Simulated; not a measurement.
Timings for Ti2GeS: PBE and r²SCAN

The system is a crystal of composition Ti2GeS. A run at the r²SCAN level (8 atoms, 12×12×4 k mesh) finished in 22 s, on 1 thread of an Intel Xeon 6975P-C (Granite Rapids). Every run below took under a minute.

Cell: 8 atoms, space group P6_3/mmc, edges of 3.507, 3.507 and 12.138 Å, angles of 90°, 90° and 120°, 16.16 Å³ per atom. Single points with forces and stress, computed with an electronic-structure code. Settings: no spin polarisation. Hardware for each run: 1 thread of an Intel Xeon 6975P-C (Granite Rapids).

Method  Basis        k mesh   Gap (eV)  Pressure (GPa)  Largest force (eV/Å)  Wall time
PBE     PAW, 420 eV  6×6×2    none      0.0             0.065                 2.9 s
r²SCAN  PAW, 500 eV  12×12×4  none      −1.2            0.222                 22 s

No ratio is drawn from the two times, since the runs differ in settings.

The r²SCAN run was launched with:
    dft run input.yaml --threads 1 --pin off --max-ram 2560MiB --backend cpu --events-out ev --progress --plain --runs-dir out

Times are wall-clock times, each measured once on a shared host, where other jobs can slow it. The times of the program are those of a development build of December 2026. Results belong to these settings; their convergence is not shown here.
